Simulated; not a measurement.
# Timings for GaSi2H4ClF: PBE0, CCSD(T) and more

GaSi2H4ClF (SMILES F[SiH](Cl)[Ga+][SiH3]) has 9 atoms, and is taken here with a charge of +1 and with spin multiplicity 1. A run at the CCSD(T)/def2-SVP level (120 basis functions) finished in 9.9 s, on 2 threads of an Intel Xeon Platinum 8375C (Ice Lake).

Neighbour distances: Ga–Si 2.48 to 2.50 Å, Si–Cl 2.04 Å, Si–F 1.60 Å, Si–H 1.47 to 1.48 Å. Single points, run with an electronic-structure code. Each one ran with 2 threads of an Intel Xeon Platinum 8375C (Ice Lake).
- PBE0 (def2-SVPD, 168 functions; also forces): 6.3 s; energy −3064.73918 hartree, HOMO–LUMO gap 4.74 eV
- MP2 (def2-TZVPP, 261 functions; 25 frozen orbitals): 6.6 s; energy −3063.20055 hartree, correlation energy −0.86575 hartree
- CCSD(T) (def2-SVP, 120 functions; 25 frozen orbitals): 9.9 s; energy −3062.33601 hartree, correlation energy −0.75374 hartree

No ratio to PBE0/def2-SVPD is drawn for MP2/def2-TZVPP or CCSD(T)/def2-SVP, since the runs differ in settings.

The CCSD(T)/def2-SVP run was launched with `dft run input.yaml --threads 2 --pin off --max-ram 4350MiB --events-out events.jsonl --progress --plain --runs-dir runs`.

Each time is the wall time of a single run on a shared host, where other jobs can slow it. The program was a development build of December 2026, and later builds may differ in speed. Unless noted, its times include a search for a lower state from other starts. Results belong to these settings; their convergence is not shown here.
